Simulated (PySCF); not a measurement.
# How long does PBE0 take for C8H9N?

C8H9N (SMILES [H]N=Cc1ccccc1C) has 18 atoms, and is taken here as neutral and with spin multiplicity 1. An NMR calculation at the PBE0/pcSseg-1 level (198 basis functions) needed 34 s in PySCF, on 1 thread of an Arm Neoverse V2. Every run below took under a minute.

Neighbour distances: C–N 1.26 Å, C–C 1.38 to 1.50 Å, N–H 1.02 Å, C–H 1.08 to 1.10 Å. NMR calculations, run with PySCF 2.14.0 (with in-house routines). Settings: density fitting. Each run used 1 thread of an Arm Neoverse V2.
- revPBE (pcSseg-1, 198 functions; also field gradients and a triplet excitation): 44 s; mean C shielding 60.0 ppm, mean H shielding 25.16 ppm, HOMO–LUMO gap 3.69 eV
- PBE0 (pcSseg-1, 198 functions; also field gradients and fields on a grid): 34 s; mean C shielding 60.5 ppm, mean H shielding 25.03 ppm, HOMO–LUMO gap 5.65 eV
- WP04 (def2-SVP, 171 functions): 21 s; mean C shielding 69.1 ppm, mean H shielding 25.83 ppm, HOMO–LUMO gap 4.74 eV

No ratio to revPBE/pcSseg-1 is drawn for PBE0/pcSseg-1 or WP04/def2-SVP, since the runs differ in settings.

Each time is the wall time of a single run on a shared host, where other jobs can slow it. Results belong to these settings; their convergence is not shown here.
